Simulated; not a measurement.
What PBE and MP2 cost for C2S

C2S (SMILES [C]=C=S) has 3 atoms, and is taken here as neutral and with spin multiplicity 3, which need not be its ground state. A geometry optimisation at the MP2/def2-TZVPP level (104 basis functions) needed 12 s, on 2 threads of an Arm Neoverse V1. Every run below took under five minutes.

Neighbour distances at the start: C–S 1.56 Å, C–C 1.31 Å. Geometry optimisations, computed with an electronic-structure code. Settings: unrestricted.

Method     Basis                       Energy (hartree)  Correlation energy (hartree)  Dipole (D)  Wall time  Hardware                                                 Notes
PBE-D4     def2-TZVPP (104 functions)  −474.00867        –                             3.07        69 s       2 threads, Intel Xeon at 2.5 GHz (Skylake/Cascade Lake)
r²SCAN-D4  def2-TZVPP (104 functions)  −474.20065        –                             3.10        1.7 min    2 threads, Intel Xeon at 2.5 GHz (Skylake/Cascade Lake)
B3LYP-D4   def2-TZVPP (104 functions)  −474.29333        –                             3.08        55 s       2 threads, Intel Xeon at 2.5 GHz (Skylake/Cascade Lake)
B2PLYP     def2-TZVPP (104 functions)  −474.07813        –                             –           2.6 min    2 threads, Intel Xeon at 2.5 GHz (Skylake/Cascade Lake)  7 frozen orbitals
MP2        def2-TZVPP (104 functions)  −473.56405        −0.40084                      –           12 s       2 threads, Arm Neoverse V1                               7 frozen orbitals
CCSD(T)    cc-pV(T+d)Z                 −473.62762        −0.46043                      –           2.0 min    4 threads, Arm Neoverse V1                               7 frozen orbitals

No ratio to PBE-D4/def2-TZVPP is drawn for the higher levels, because of different hardware or settings or possibly different numbers of steps. A busy host probably lengthened the runs of PBE-D4/def2-TZVPP and B3LYP-D4/def2-TZVPP.

The MP2/def2-TZVPP run was launched with:
    dft run input.yaml --threads 2 --pin off --max-ram 5120MiB --backend cpu --events-out ev --progress --plain --runs-dir out

Times are wall-clock times, each measured once on a shared host, where other jobs can slow it. The times of the program are those of a development build of December 2026. Unless noted, its times include a search for a lower state from other starts. Results belong to these settings; their convergence is not shown here.
